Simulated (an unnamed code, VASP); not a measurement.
# Al47O71: PBEsol and r²SCAN

The system is a supercell of composition Al47O71. A run at the r²SCAN level (118 atoms, 1×1×1 shifted k mesh) finished in 8.4 s in the unnamed code, on one NVIDIA GB200 GPU and 8 threads of an Arm Neoverse V2.

Cell: 118 atoms, edges of 9.548, 9.548 and 13.014 Å, angles of 90°, 90° and 120°, 8.71 Å³ per atom. Single point with forces, populations and analysis of states, computed with the unnamed code. Settings: plane waves to 500 eV with PAW; a 1×1×1 shifted k mesh; spin-polarised; symmetry off. r²SCAN took 8.4 s on one NVIDIA GB200 GPU and 8 threads of an Arm Neoverse V2. Result: gap 0.08 eV, largest force 0.161 eV/Å, net moment 1.00 μB.

The cell is the same as above. Single point with forces, stress and populations, run with VASP 6.6.1. Settings: plane waves to 520 eV with PAW (Al, O); a 1×1×1 shifted k mesh; spin-polarised; symmetry off; PBEsol. Result: pressure 0.8 GPa, largest force 0.090 eV/Å, net moment 0.98 μB.

A busy host probably lengthened the run of PBEsol.

The r²SCAN run was launched with `dft run in.yaml --threads 8 --pin off --max-ram 118750MiB --runs-dir r --events-out ev --progress --plain --backend cuda --devices 0, --max-vram 170GiB`.

Each time is the wall time of a single run on a shared host, where other jobs can slow it. Other jobs may have used the GPU too. The unnamed code was a development build of December 2026, and later builds may differ in speed. With spin, its times can include a search for a lower state. Gaps lie between the cell's highest filled and lowest empty level on the k mesh. The 1×1×1 mesh is coarse, and a denser one would cost more. The results hold for the settings shown, and need not be converged.
